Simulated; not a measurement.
# What HF and r²SCAN cost for LiSiNHCl

LiSiNHCl has 5 atoms, and is taken here as neutral and with spin multiplicity 1. A run at the r²SCAN-D4/def2-SVP level (64 basis functions) finished in 2.0 s, on 1 thread of an Arm Neoverse V1. Every run below took under ten seconds.

Neighbour distances include: Si–N 1.61 Å, Li–Cl 2.04 Å, Li–Si 2.60 Å, Li–N 2.00 Å. Single points, run with an electronic-structure code. Each run used 1 thread of an Arm Neoverse V1.

| Method | Basis | Energy (hartree) | Wall time | Notes |
| --- | --- | --- | --- | --- |
| r²SCAN-D4 | def2-SVP (64 functions) | −812.26598 | 2.0 s | no search from other starts |
| HF | STO-3G (29 functions) | −801.94263 | 0.14 s |  |

No ratio is drawn from the two times, since the runs differ in settings.

The r²SCAN-D4/def2-SVP run was launched with `dft run input.yaml --threads 1 --pin off --max-ram 2610MiB --events-out events.jsonl --progress --plain --runs-dir runs`.

Times are wall-clock times, each measured once on a host shared with other jobs, which makes it rough. The program was a development build of December 2026, and later builds may differ in speed. Unless noted, its times include a search for a lower state from other starts. The results hold for the settings shown, and need not be converged.
